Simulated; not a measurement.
# What PBE and CCSD(T) cost for CH2OS

CH2OS (SMILES C1OS1) has 5 atoms, and is taken here as neutral and with spin multiplicity 1. A run at the CCSD(T)/def2-TZVPP level (132 basis functions) needed 3.0 s, on 2 threads of an Arm Neoverse V2. Every run below took under ten seconds.

Neighbour distances: S–O 1.72 Å, C–S 1.76 Å, C–O 1.39 Å, C–H 1.09 Å. Single points, run with an electronic-structure code. Settings: def2-TZVPP (132 functions). Each run used 2 threads of an Arm Neoverse V2.
- PBE-D4: 0.75 s; energy −512.42425 hartree
- r²SCAN-D4: 1.7 s; energy −512.62733 hartree
- B3LYP-D4: 0.90 s; energy −512.73617 hartree
- PBE0-D4: 0.95 s; energy −512.45160 hartree, HOMO–LUMO gap 5.14 eV
- ωB97M-V: 2.9 s; energy −512.65524 hartree
- CCSD(T) (7 frozen orbitals): 3.0 s; energy −512.02806 hartree, correlation energy −0.62344 hartree

On like hardware and at like settings, ωB97M-V took about 1.7 times as long as r²SCAN-D4, and CCSD(T) about 1.8 times. No ratio to r²SCAN-D4 is drawn for B3LYP-D4 or PBE0-D4, because of a very short run.

The CCSD(T) run was launched with `dft run in.yaml --threads 2 --pin off --events-out ev --progress --plain --max-ram 4352MiB`.

Each time is the wall time of a single run on a host shared with other jobs, which makes it rough. The program was a development build of December 2026, and later builds may differ in speed. Unless noted, its times include a search for a lower state from other starts. Results belong to these settings; their convergence is not shown here.
